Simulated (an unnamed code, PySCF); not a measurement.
What r²SCAN cost for C4H7N3O

C4H7N3O (SMILES COc1cnn(C)n1) has 15 atoms, and is taken here as neutral and with spin multiplicity 1.

Neighbour distances include: C–O 1.34 to 1.41 Å, N–N 1.31 to 1.32 Å, C–N 1.32 to 1.43 Å, C–C 1.41 Å. Single points, computed with the unnamed code. Each one ran with 4 threads of an Arm Neoverse V1.

Method     Basis                     Energy (hartree)  Wall time  Notes
r²SCAN-D4  def2-SVP (147 functions)  −395.56227        1.9 s      no search from other starts
HF         STO-3G (47 functions)     −388.71960        0.20 s

No ratio is drawn from the two times, since the runs differ in settings.

Neighbour distances include: C–O 1.34 to 1.41 Å, N–N 1.31 to 1.32 Å, C–N 1.32 to 1.43 Å, C–C 1.41 Å. NMR calculation with field gradients, run with PySCF 2.14.0 (with in-house routines). Settings: pcSseg-1 (171 functions); density fitting; PBE0. Result: mean C shielding 88.9 ppm, mean H shielding 27.21 ppm, HOMO–LUMO gap 6.77 eV.

The r²SCAN-D4/def2-SVP run was launched with:
    dft run input.yaml --threads 4 --pin off --max-ram 7830MiB --events-out events.jsonl --progress --plain --runs-dir runs

Times are wall-clock times, each measured once on a shared host, where other jobs can slow it. The times of the unnamed code are those of a development build of December 2026. Unless noted, its times include a search for a lower state from other starts. The results hold for the settings shown, and need not be converged.
